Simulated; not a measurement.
Al32NHO47 at 3 levels of theory: results, times and hardware

The system is a supercell of composition Al32NHO47 with a charge of +1 per cell. A run at the HSE06 level (81 atoms, 1×1×1 k mesh) finished in 91 s, on 8 threads of an Intel Xeon Platinum 8375C (Ice Lake), building on an earlier run. Every run below took under five minutes.

Cell: 81 atoms, edges of 10.361 Å, angles of 55.3°, 8.65 Å³ per atom. Single points with forces, run with an electronic-structure code. Settings: spin-polarised; total moment held. Each one ran with 8 threads of an Intel Xeon Platinum 8375C (Ice Lake).

Method  Basis                         k mesh         Gap (eV)  Largest force (eV/Å)  Net moment (μB)  Wall time  Notes
PBE     PAW (an earlier set), 420 eV  2×2×2 shifted  0.40      0.076                 1.00             48 s       started from an earlier run; also populations, field gradients and analysis of states
r²SCAN  PAW (an earlier set), 500 eV  1×1×1          0.74      0.416                 1.00             14 s
HSE06   PAW (an earlier set), 420 eV  1×1×1          1.70      0.783                 1.00             91 s       started from an earlier run; also populations, field gradients and analysis of states

No ratio to PBE is drawn for r²SCAN or HSE06, since the runs differ in settings.

The HSE06 run was launched with:
    dft run input.yaml --threads 8 --pin off --max-ram 19783MiB --backend cpu --events-out ev --progress --plain --runs-dir out

Each time is the wall time of a single run on a host shared with other jobs, which makes it rough. The times of the program are those of a development build of December 2026. With spin, its times can include a search for a lower state. Gaps lie between the cell's highest filled and lowest empty level on the k mesh. The 1×1×1 mesh is coarse, and a denser one would cost more. Results belong to these settings; their convergence is not shown here.
